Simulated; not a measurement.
# C2H7AlGe at 2 levels of theory: results, times and hardware

C2H7AlGe (SMILES [GeH3][CH]1[CH2][AlH]1) has 11 atoms, and is taken here as neutral and with spin multiplicity 1. A geometry optimisation at the PBE0-D4/def2-TZVP level (189 basis functions) took 65 s, on 4 threads of an Intel Xeon at 2.8 GHz.

Neighbour distances at the start include: Ge–C 1.95 Å, Al–C 1.93 Å, C–C 1.59 Å, Ge–H 1.55 to 1.56 Å. Geometry optimisation, run with an electronic-structure code. Settings: def2-TZVP (189 functions). PBE0-D4 took 65 s on 4 threads of an Intel Xeon at 2.8 GHz. Result: energy −2399.34802 hartree, dipole 0.91 D.

Neighbour distances at the start include: Ge–C 1.89 Å, Al–C 1.93 to 1.98 Å, C–C 1.49 Å, Ge–H 1.54 to 1.59 Å. Geometry optimisation, computed with an electronic-structure code. Settings: def2-SVP (113 functions). PBE-D4 took 10 s on 4 threads of an Intel Xeon at 2.8 GHz. Result: energy −2398.81472 hartree, dipole 1.43 D.

The PBE0-D4/def2-TZVP run was launched with `dft run in.yaml --threads 4 --pin off --events-out ev --progress --plain --max-ram 10444MiB`.

Each time is the wall time of a single run on a shared host, where other jobs can slow it. The program was a development build of December 2026, and later builds may differ in speed. Unless noted, its times include a search for a lower state from other starts. The results hold for the settings shown, and need not be converged.
